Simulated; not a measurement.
Zn4S3O: results and run times by method

The system is a crystal of composition Zn4S3O. A run at the HSE06 level (8 atoms, 4×4×2 k mesh) finished in 84 s, on 4 threads of an Arm Neoverse V1. Every run below took under five minutes.

Cell: 8 atoms, space group P-4m2, edges of 3.699, 3.699 and 10.095 Å, angles of 90°, 17.27 Å³ per atom. Single points with forces, stress and bands on a path, computed with an electronic-structure code. Settings: no spin polarisation. Each run used 4 threads of an Arm Neoverse V1.

Method  Basis        k mesh  Gap (eV)  Pressure (GPa)  Largest force (eV/Å)  Wall time  Notes
PBE     PAW, 420 eV  8×8×4   1.45      2.9             0.082                 19 s
r²SCAN  PAW, 500 eV  8×8×4   1.95      0.0             0.006                 32 s       also fields on a grid
HSE06   PAW, 420 eV  4×4×2   2.67      1.8             0.032                 84 s
PBE0    PAW, 420 eV  4×4×2   3.36      1.5             0.020                 88 s

No ratio to PBE is drawn for r²SCAN, HSE06 or PBE0, since the runs differ in settings.

Starting cell: 8 atoms, space group P-4m2, edges of 3.732, 3.732 and 10.270 Å, angles of 90°, 17.88 Å³ per atom. Relaxation of cell and atoms, run with an electronic-structure code. Further output: fields on a grid. Settings: plane waves to 500 eV with PAW; a 6×6×2 k mesh; no spin polarisation. r²SCAN took 49 s on 4 threads of an Arm Neoverse V1. Result: relaxed volume 17.27 Å³/atom, gap 1.95 eV.

The HSE06 run was launched with:
    dft run input.yaml --threads 4 --pin off --max-ram 5529MiB --backend cpu --events-out ev --progress --plain --runs-dir out

Times are wall-clock times, each measured once on a shared host, where other jobs can slow it. The program was a development build of December 2026, and later builds may differ in speed. Gaps are read on the k mesh, which can miss the band edges. The results hold for the settings shown, and need not be converged.
